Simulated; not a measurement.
# What r²SCAN and CCSD(T) cost for C2H9NSi2

C2H9NSi2 has 14 atoms, and is taken here as neutral and with spin multiplicity 1. A run at the CCSD(T)/def2-SVP level (123 basis functions) needed 13 s, on 2 threads of an Intel Xeon at 2.7 GHz. Every run below took under a minute.

Neighbour distances include: Si–Si 2.62 Å, Si–N 1.76 Å, Si–C 1.92 Å, C–C 1.53 Å. Single points, run with an electronic-structure code. Each one ran with 2 threads of an Intel Xeon at 2.7 GHz.
- PBE0 (def2-SVPD, 180 functions; also forces): 6.3 s; energy −714.72541 hartree, HOMO–LUMO gap 6.96 eV, dipole 0.22 D
- MP2 (def2-TZVPP, 303 functions; 13 frozen orbitals): 11 s; energy −714.21210 hartree, correlation energy −0.80368 hartree
- CCSD(T) (def2-SVP, 123 functions; 13 frozen orbitals): 13 s; energy −713.78186 hartree, correlation energy −0.73512 hartree

No ratio to PBE0/def2-SVPD is drawn for MP2/def2-TZVPP or CCSD(T)/def2-SVP, since the runs differ in settings.

Another geometry was used too. Neighbour distances include: Si–Si 2.70 Å, Si–N 1.74 Å, Si–C 1.92 Å, C–C 1.52 Å. Single point, computed with an electronic-structure code. Settings: def2-SVP (123 functions); no search from other starts. r²SCAN-D4 took 2.4 s on 2 threads of an Intel Xeon at 2.7 GHz. Result: energy −714.97911 hartree.

The CCSD(T)/def2-SVP run was launched with `dft run input.yaml --threads 2 --pin off --max-ram 4350MiB --events-out events.jsonl --progress --plain --runs-dir runs`.

Each time is the wall time of a single run on a shared host, where other jobs can slow it. The program was a development build of December 2026, and later builds may differ in speed. Unless noted, its times include a search for a lower state from other starts. Results belong to these settings; their convergence is not shown here.
